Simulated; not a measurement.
# C3H3B at 5 levels of theory: results, times and hardware

C3H3B (SMILES B#CC=C) has 7 atoms, and is taken here as neutral and with spin multiplicity 1. A run at the B3LYP-D4/def2-TZVPP level (166 basis functions) needed 2.8 s, on 2 threads of an Arm Neoverse V1. Every run below took under a minute.

Neighbour distances: C–C 1.36 to 1.39 Å, B–C 1.40 Å, C–H 1.08 to 1.09 Å. Single points, run with an electronic-structure code. Settings: def2-TZVPP (166 functions). Hardware for each run: 2 threads of an Arm Neoverse V1.

| Method | Energy (hartree) | HOMO–LUMO gap (eV) | Wall time |
| --- | --- | --- | --- |
| PBE-D4 | −140.57955 | – | 3.7 s |
| r²SCAN-D4 | −140.67602 | – | 7.5 s |
| B3LYP-D4 | −140.78312 | – | 2.8 s |
| PBE0-D4 | −140.57952 | 1.92 | 3.0 s |
| ωB97M-V | −140.69367 | – | 21 s |

On like hardware and at like settings, r²SCAN-D4 took about 2.0 times as long as PBE-D4, and ωB97M-V about 5.7 times.

The B3LYP-D4 run was launched with `dft run in.yaml --threads 2 --pin off --events-out ev --progress --plain --max-ram 4352MiB`.

Times are wall-clock times, each measured once on a shared host, where other jobs can slow it. The program was a development build of December 2026, and later builds may differ in speed. Unless noted, its times include a search for a lower state from other starts. The results hold for the settings shown, and need not be converged.
